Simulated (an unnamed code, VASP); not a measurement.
# Ti7SnO16 at 2 levels of theory: results, times and hardware

The system is a periodic cell of composition Ti7SnO16. A run at the r²SCAN level (72 atoms, 1×1×1 shifted k mesh) finished in 43 min in VASP, with 4 MPI ranks on an Intel Xeon Platinum 8259CL (Cascade Lake).

Cell: 72 atoms, space group P1, edges of 9.243, 9.248 and 8.925 Å, angles of 90°, 10.59 Å³ per atom. Single points with forces and stress, run with VASP 6.6.1. Settings: a 1×1×1 shifted k mesh; no spin polarisation; symmetry off.
- PBEsol (plane waves to 700 eV with PAW (O, Sn_d, Ti_sv); also fields on a grid): 9.5 min with 1 MPI rank on an Intel Xeon 6975P-C (Granite Rapids); gap 2.26 eV, pressure 0.4 GPa, largest force 0.058 eV/Å
- r²SCAN (plane waves to 770 eV with PAW (O, Sn_d, Ti_sv)): 43 min with 4 MPI ranks on an Intel Xeon Platinum 8259CL (Cascade Lake); gap 2.71 eV, pressure 2.6 GPa, largest force 0.227 eV/Å

No cost ratio is given, since the runs differ in hardware and settings. The time of r²SCAN includes a first step with PBE, which took 11 min.

The cell is the same as above. Single point with forces, populations and analysis of states, computed with the unnamed code. Settings: plane waves to 500 eV with PAW; a 1×1×1 shifted k mesh; no spin polarisation; symmetry off; r²SCAN on one NVIDIA GB300 GPU and 8 threads of an Arm Neoverse V2. Result: gap 2.68 eV, largest force 0.210 eV/Å.

Each step of the r²SCAN (VASP) run was launched with `mpirun -np 4 vasp_std > vasp.out`.

Times are wall-clock times, each measured once on a host shared with other jobs, which makes it rough. Gaps are read on the k mesh, which can miss the band edges. The 1×1×1 mesh is coarse, and a denser one would cost more. The results hold for the settings shown, and need not be converged.
